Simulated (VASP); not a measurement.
# How long does r²SCAN take for Pd2F?

The system is a crystal of composition Pd2F. A run at the r²SCAN level (3 atoms, 14×14×7 k mesh) finished in 7.3 min in VASP, with 1 MPI rank on an Intel Xeon. Every run below took under ten minutes.

Starting cell: 3 atoms, space group P-3m1, edges of 3.060, 3.060 and 4.896 Å, angles of 90°, 90° and 120°, 13.23 Å³ per atom. Relaxation of cell and atoms, computed with VASP 6.6.1. Settings: plane waves to 600 eV with PAW (F, Pd); an 8×8×5 k mesh; no spin polarisation. PBEsol took 2.9 min with 1 MPI rank on an Intel Xeon. Result: relaxed volume 12.88 Å³/atom, no gap.

Another cell: 3 atoms, space group P-3m1, edges of 2.772, 2.772 and 5.304 Å, angles of 90°, 90° and 120°, 11.77 Å³ per atom. Single point with forces, stress and fields on a grid, computed with VASP 6.6.1. Settings: plane waves to 660 eV with PAW (F, Pd); a 14×14×7 k mesh; no spin polarisation. r²SCAN took 7.3 min with 1 MPI rank on an Intel Xeon. Result: no gap, pressure 27.1 GPa, largest force 1.095 eV/Å.

The forces show that the atoms are well away from equilibrium. The time of r²SCAN includes a first step with PBE, which took 1.8 min.

Each step of the r²SCAN run was launched with `mpirun -np 1 vasp_std > vasp.out`.

Times are wall-clock times, each measured once on a host shared with other jobs, which makes it rough. The results hold for the settings shown, and need not be converged.
